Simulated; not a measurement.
# How long does CCSD(T) take for C5H5BN2?

C5H5BN2 (SMILES Bn1cnc(C#C)c1) has 13 atoms, and is taken here as neutral and with spin multiplicity 1. A run at the CCSD(T)/def2-SVP level (137 basis functions) needed 19 s, on 2 threads of an Intel Xeon 6975P-C (Granite Rapids). Every run below took under a minute.

Neighbour distances include: C–N 1.29 to 1.39 Å, C–C 1.21 to 1.42 Å, B–N 1.43 Å, C–H 1.07 to 1.09 Å. Single points, computed with an electronic-structure code. Each run used 2 threads of an Intel Xeon 6975P-C (Granite Rapids).
- MP2 (def2-TZVPP, 318 functions; 8 frozen orbitals): 13 s; energy −327.15935 hartree, correlation energy −1.25857 hartree
- CCSD(T) (def2-SVP, 137 functions; 8 frozen orbitals): 19 s; energy −326.66001 hartree, correlation energy −1.12307 hartree

No ratio is drawn from the two times, since the runs differ in settings.

Another geometry was used too. Neighbour distances include: C–N 1.29 to 1.39 Å, C–C 1.20 to 1.41 Å, B–N 1.41 Å, C–H 1.05 to 1.07 Å. Single point, run with an electronic-structure code. Settings: def2-SVP (137 functions); no search from other starts. r²SCAN-D4 took 2.2 s on 2 threads of an Intel Xeon 6975P-C (Granite Rapids). Result: energy −327.39579 hartree, HOMO–LUMO gap 3.44 eV.

The CCSD(T)/def2-SVP run was launched with `dft run input.yaml --threads 2 --pin off --max-ram 5220MiB --events-out events.jsonl --progress --plain --runs-dir runs`.

Each time is the wall time of a single run on a shared host, where other jobs can slow it. The program was a development build of December 2026, and later builds may differ in speed. Unless noted, its times include a search for a lower state from other starts. The results hold for the settings shown, and need not be converged.
